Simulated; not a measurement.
C7H16S: results and run times by method

C7H16S (SMILES CCCCCCCS) has 24 atoms, and is taken here as neutral and with spin multiplicity 1. A run at the CCSD(T)/def2-TZVPP level (483 basis functions) finished in 44 s, on one NVIDIA H100 GPU and 4 threads of an AMD EPYC 7R13 (Zen 3). Every run below took under a minute.

Neighbour distances: C–S 1.81 Å, C–C 1.52 Å, S–H 1.34 Å, C–H 1.09 to 1.10 Å. Single points, computed with an electronic-structure code. Each one ran with one NVIDIA H100 GPU and 4 threads of an AMD EPYC 7R13 (Zen 3).

Method        Basis                       Energy (hartree)  Correlation energy (hartree)  HOMO–LUMO gap (eV)  Dipole (D)  Wall time  Notes
LDA           def2-TZVPP (483 functions)  −670.68437        –                             5.06                –           7.5 s
revPBE-D4     def2-TZVPP (483 functions)  −674.58873        –                             5.16                –           8.0 s
B97M-V        def2-TZVPP (483 functions)  −674.60236        –                             5.68                –           13 s
r²SCAN-D4     def2-TZVPP (483 functions)  −674.49192        –                             5.76                1.62        10 s       also forces
CAM-B3LYP-D4  def2-TZVPP (483 functions)  −674.55236        –                             9.60                –           4.7 s
HSE06-D4      def2-TZVPP (483 functions)  −674.19950        –                             6.52                –           8.0 s
PBE0-D4       def2-TZVPP (483 functions)  −674.22622        –                             7.30                –           8.5 s
PBE-QIDH      def2-TZVPP (483 functions)  −674.09215        –                             –                   –           6.5 s      12 frozen orbitals
MP2           def2-QZVPP (949 functions)  −673.56797        −1.50328                      –                   –           8.0 s      12 frozen orbitals
RPA@PBE       def2-TZVPP (483 functions)  −674.34826        −2.38619                      –                   –           7.0 s      12 frozen orbitals
CCSD(T)       def2-TZVPP (483 functions)  −673.60692        −1.56647                      –                   –           44 s       12 frozen orbitals

No ratio to LDA/def2-TZVPP is drawn for the higher levels, because of different settings or a GPU on a shared host.

The CCSD(T)/def2-TZVPP run was launched with:
    dft run in.yaml --threads 4 --pin off --events-out ev --progress --plain --max-ram 66560MiB --backend cuda --devices 0, --max-vram 37GiB

Times are wall-clock times, each measured once on a host shared with other jobs, which makes it rough. Other jobs may have used the GPU too. The program was a development build of December 2026, and later builds may differ in speed. Unless noted, its times include a search for a lower state from other starts. Results belong to these settings; their convergence is not shown here.
